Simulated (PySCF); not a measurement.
Ra2H4: results and run times by method

Ra2H4 has 6 atoms, and is taken here as neutral and with spin multiplicity 1. A run at the PBE0 level (100 basis functions) finished in 3.5 s in PySCF, on 2 threads of an Arm Neoverse V1, building on an earlier run. Every run below took under ten seconds.

Neighbour distances: Ra–Ra 4.20 Å, Ra–H 2.38 to 2.57 Å. Single points with forces, computed with PySCF 2.14.0. Settings: Ra CRENBL with ECP78, H def2-SVP (100 functions); density fitting; started from an earlier run. Each run used 2 threads of an Arm Neoverse V1.

Method  Energy (hartree)  HOMO–LUMO gap (eV)  Dipole (D)  Wall time
BLYP    −50.39606         2.12                10.99       3.7 s
PBE     −50.49613         2.21                10.90       3.6 s
PBE0    −50.48509         3.66                11.80       3.5 s
TPSSh   −50.50838         3.01                11.84       5.4 s

No ratio to PBE is drawn for PBE0 or TPSSh, because of a start from an earlier run.

The PBE0 run was launched with:
    OMP_NUM_THREADS=2 python run.py

Times are wall-clock times, each measured once on a shared host, where other jobs can slow it. Results belong to these settings; their convergence is not shown here.
